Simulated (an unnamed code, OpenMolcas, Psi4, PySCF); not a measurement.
# Timings for CF3: PBE, CCSD(T) and more

CF3 (SMILES F[C+](F)F) has 4 atoms, and is taken here with a charge of +1 and with spin multiplicity 1. A run at the CCSD(T)/def2-SVPD level (89 basis functions) needed 21 s in the unnamed code, on 1 thread of an Arm Neoverse V1.

Neighbour distances: C–F 1.23 Å. Single points, run with the unnamed code.

| Method | Basis | Energy (hartree) | Correlation energy (hartree) | HOMO–LUMO gap (eV) | Wall time | Hardware | Notes |
| --- | --- | --- | --- | --- | --- | --- | --- |
| PBE | def2-SVPD (89 functions) | −336.68156 | – | 7.76 | 3.9 s | 1 thread, Arm Neoverse V1 |  |
| SVWN5 | def2-SVPD (89 functions) | −334.78106 | – | 7.63 | 2.7 s | 1 thread, Arm Neoverse V1 |  |
| r²SCAN | def2-SVPD (89 functions) | −336.84753 | – | 8.71 | 6.9 s | 1 thread, Arm Neoverse V1 |  |
| HF | def2-SVPD (89 functions) | −335.55149 | – | 22.43 | 2.0 s | 1 thread, Arm Neoverse V1 |  |
| B3LYP | def2-SVPD (89 functions) | −336.98709 | – | 10.59 | 4.2 s | 1 thread, Arm Neoverse V1 |  |
| PBE0 | def2-SVPD (89 functions) | −336.66978 | – | 11.32 | 4.2 s | 1 thread, Arm Neoverse V1 |  |
| ωB97M-V | def2-SVPD (89 functions) | −336.91254 | – | 16.45 | 29 s | 1 thread, Arm Neoverse V1 |  |
| B2PLYP | def2-SVPD (89 functions) | −336.74557 | – | – | 6.0 s | 1 thread, Arm Neoverse V1 | 4 frozen orbitals |
| MP2 | def2-SVPD (89 functions) | −336.23929 | −0.68779 | – | 2.1 s | 1 thread, Arm Neoverse V1 | 4 frozen orbitals |
| RPA@PBE | def2-SVPD (89 functions) | −336.50997 | −1.00888 | – | 7.2 s | 1 thread, Arm Neoverse V1 | 4 frozen orbitals |
| CCSD(T) | def2-SVPD (89 functions) | −336.26351 | −0.71201 | – | 21 s | 1 thread, Arm Neoverse V1 | 4 frozen orbitals |
| CCSDT | STO-3G (20 functions) | −331.37843 | −0.16746 | – | 0.36 s | 1 thread, Arm Neoverse V2 | 4 frozen orbitals |
| CCSDT(Q) | STO-3G (20 functions) | −331.37870 | −0.16773 | – | 0.50 s | 1 thread, Arm Neoverse V2 | 4 frozen orbitals |
| CCSDTQ | STO-3G (20 functions) | −331.37859 | −0.16762 | – | 16 s | 1 thread, Arm Neoverse V2 | 4 frozen orbitals |
| full CI | STO-3G (20 functions) | −331.37845 | – | – | 12 s | 1 thread, Arm Neoverse V2 | 4 frozen orbitals |

On like hardware and at like settings, B2PLYP/def2-SVPD took about 1.5 times as long as PBE/def2-SVPD, MP2/def2-SVPD about 0.55 times and RPA@PBE/def2-SVPD about 1.8 times. A ratio under one can come from fewer iterations or a quieter host. No ratio to PBE/def2-SVPD is drawn for some of the others, since the runs differ in hardware or settings. MP2/def2-SVPD gives 97 % of the correlation energy of CCSD(T)/def2-SVPD.

The geometry is the same as above. Single points, computed with Psi4 1.11. Settings: def2-SVPD (89 functions).

| Method | Energy (hartree) | Correlation energy (hartree) | HOMO–LUMO gap (eV) | Hardware | Notes |
| --- | --- | --- | --- | --- | --- |
| PBE | −336.68156 | – | 7.76 | 1 thread, Intel Xeon at 2.5 GHz (Skylake/Cascade Lake) |  |
| r²SCAN | −336.84753 | – | 8.71 | 1 thread, Intel Xeon at 2.5 GHz (Skylake/Cascade Lake) |  |
| HF | −335.55149 | – | 22.43 | 1 thread, Intel Xeon Platinum 8581C (Emerald Rapids) |  |
| B3LYP | −336.98709 | – | 10.59 | 1 thread, Intel Xeon at 2.5 GHz (Skylake/Cascade Lake) |  |
| DSD-PBEP86 | −336.44828 | – | – | 1 thread, Intel Xeon at 2.5 GHz (Skylake/Cascade Lake) | 4 frozen orbitals; density fitting for correlation |
| MP2 | −336.23929 | −0.68779 | – | 1 thread, Intel Xeon Platinum 8581C (Emerald Rapids) | 4 frozen orbitals |
| MP3 | −336.23303 | −0.68153 | – | 1 thread, Intel Xeon at 2.5 GHz (Skylake/Cascade Lake) | 4 frozen orbitals |
| CCSD(T) | −336.26351 | −0.71201 | – | 1 thread, Intel Xeon at 2.5 GHz (Skylake/Cascade Lake) | 4 frozen orbitals |

MP2 gives 97 % of the correlation energy of CCSD(T).

The geometry is the same as above. Single points, computed with PySCF 2.14.0. Settings: def2-SVPD (89 functions). Each run used 1 thread of an Intel Xeon at 2.7 GHz.

| Method | Energy (hartree) | Correlation energy (hartree) | HOMO–LUMO gap (eV) | Notes |
| --- | --- | --- | --- | --- |
| PBE | −336.68156 | – | 7.76 |  |
| r²SCAN | −336.84753 | – | 8.71 |  |
| B3LYP | −336.98709 | – | 10.59 |  |
| B2PLYP | −336.74557 | – | – | 4 frozen orbitals |
| CCSD(T) | −336.26351 | −0.71201 | – | 4 frozen orbitals |

The geometry is the same as above. Single points, run with OpenMolcas 26.06. Settings: def2-SVPD (89 functions). Hardware for each run: 1 thread of an Intel Xeon at 2.5 GHz (Skylake/Cascade Lake).

| Method | Energy (hartree) | Correlation energy (hartree) | HOMO–LUMO gap (eV) | Notes |
| --- | --- | --- | --- | --- |
| PBE | −336.68156 | – | 7.76 | also forces |
| r²SCAN | −336.84753 | – | 8.71 | also forces |
| HF | −335.55149 | – | 22.43 | also forces |
| PBE0 | −336.66978 | – | 11.32 | also forces |
| B2PLYP | −336.74557 | – | – | 4 frozen orbitals |
| MP2 | −336.23929 | −0.68779 | – | 4 frozen orbitals |

No ratio to PBE is drawn for the higher levels, because of different settings or possibly different loads on the hosts. A busy host probably lengthened the runs of PBE, HF and MP2.

The CCSD(T)/def2-SVPD (unnamed code) run was launched with `dft run run.yaml --threads 1 --pin off --max-ram 3480MiB --events-out events.jsonl --progress --plain --runs-dir runs`.

Times are wall-clock times, each measured once on a shared host, where other jobs can slow it. The unnamed code was a development build of December 2026, and later builds may differ in speed. Unless noted, its times include a search for a lower state from other starts. Results belong to these settings; their convergence is not shown here.
